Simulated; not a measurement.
# The cost of calculations on C20H14N4

C20H14N4 (SMILES c1ccc(-c2ccc(-c3ccc(-c4cccnc4)nc3)nc2)nc1) has 38 atoms, and is taken here as neutral and with spin multiplicity 1. A run at the PBE0-D4/def2-TZVP level (828 basis functions) needed 10 s, on one NVIDIA H100 GPU and 2 threads of an AMD EPYC 7R13 (Zen 3), building on an earlier run. Every run below took under a minute.

Neighbour distances: C–N 1.33 to 1.35 Å, C–C 1.39 to 1.48 Å, C–H 1.10 to 1.11 Å. Single points, run with an electronic-structure code. Settings: def2-TZVP (828 functions); no search from other starts; density fitting; started from an earlier run. Hardware for each run: one NVIDIA H100 GPU and 2 threads of an AMD EPYC 7R13 (Zen 3).

| Method | Energy (hartree) | HOMO–LUMO gap (eV) | Dipole (D) | Wall time | Notes |
| --- | --- | --- | --- | --- | --- |
| PBE-D4 | −988.75103 | 2.61 | – | 12 s |  |
| r²SCAN-D4 | −989.38110 | 2.81 | 4.63 | 14 s | also forces |
| PBE0-D4 | −988.79640 | 4.09 | – | 10 s |  |

No ratio to PBE-D4 is drawn for r²SCAN-D4 or PBE0-D4, because of different settings or a start from an earlier run. A busy host probably lengthened the run of PBE-D4.

The PBE0-D4 run was launched with `dft run in.yaml --threads 2 --pin off --events-out ev --progress --plain --max-ram 32768MiB --backend cuda --devices 0, --max-vram 18GiB`.

Each time is the wall time of a single run on a shared host, where other jobs can slow it. Other jobs may have used the GPU too. The program was a development build of December 2026, and later builds may differ in speed. Results belong to these settings; their convergence is not shown here.
